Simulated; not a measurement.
# GaGePH6: results and run times by method

GaGePH6 (SMILES [PH3+][GeH-][GaH2]) has 9 atoms, and is taken here as neutral and with spin multiplicity 1. A run at the r²SCAN-D4/def2-SVP level (112 basis functions) took 2.3 s, on 2 threads of an Arm Neoverse V2. Every run below took under ten seconds.

Neighbour distances include: Ga–Ge 2.52 Å, Ge–P 2.36 Å, Ge–H 1.61 Å, Ga–H 1.64 to 1.67 Å. Single points, run with an electronic-structure code. Each one ran with 2 threads of an Arm Neoverse V2.
- r²SCAN-D4 (def2-SVP, 112 functions; no search from other starts): 2.3 s; energy −4346.11041 hartree, HOMO–LUMO gap 3.56 eV
- HF (STO-3G, 51 functions): 1.5 s; energy −4292.92925 hartree

No cost ratio is given, since the runs differ in settings.

The r²SCAN-D4/def2-SVP run was launched with `dft run input.yaml --threads 2 --pin off --max-ram 4350MiB --events-out events.jsonl --progress --plain --runs-dir runs`.

Times are wall-clock times, each measured once on a host shared with other jobs, which makes it rough. The times of the program are those of a development build of December 2026. Unless noted, its times include a search for a lower state from other starts. Results belong to these settings; their convergence is not shown here.
